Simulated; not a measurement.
# AlNH2Se: results and run times by method

AlNH2Se (SMILES [NH-][Al+][SeH]) has 5 atoms, and is taken here as neutral and with spin multiplicity 1. A run at the r²SCAN-D4/def2-SVP level (74 basis functions) took 1.2 s, on 2 threads of an Arm Neoverse V1. Every run below took under ten seconds.

Neighbour distances: Al–Se 2.33 Å, Al–N 1.69 Å, Se–H 1.45 Å, N–H 1.02 Å. Single points, computed with an electronic-structure code. Each run used 2 threads of an Arm Neoverse V1.

| Method | Basis | Energy (hartree) | Wall time | Notes |
| --- | --- | --- | --- | --- |
| r²SCAN-D4 | def2-SVP (74 functions) | −2699.44811 | 1.2 s | no search from other starts |
| HF | STO-3G (34 functions) | −2667.40406 | 0.14 s |  |

No ratio is drawn from the two times, since the runs differ in settings.

The r²SCAN-D4/def2-SVP run was launched with `dft run input.yaml --threads 2 --pin off --max-ram 4350MiB --events-out events.jsonl --progress --plain --runs-dir runs`.

Times are wall-clock times, each measured once on a shared host, where other jobs can slow it. The times of the program are those of a development build of December 2026. Unless noted, its times include a search for a lower state from other starts. The results hold for the settings shown, and need not be converged.
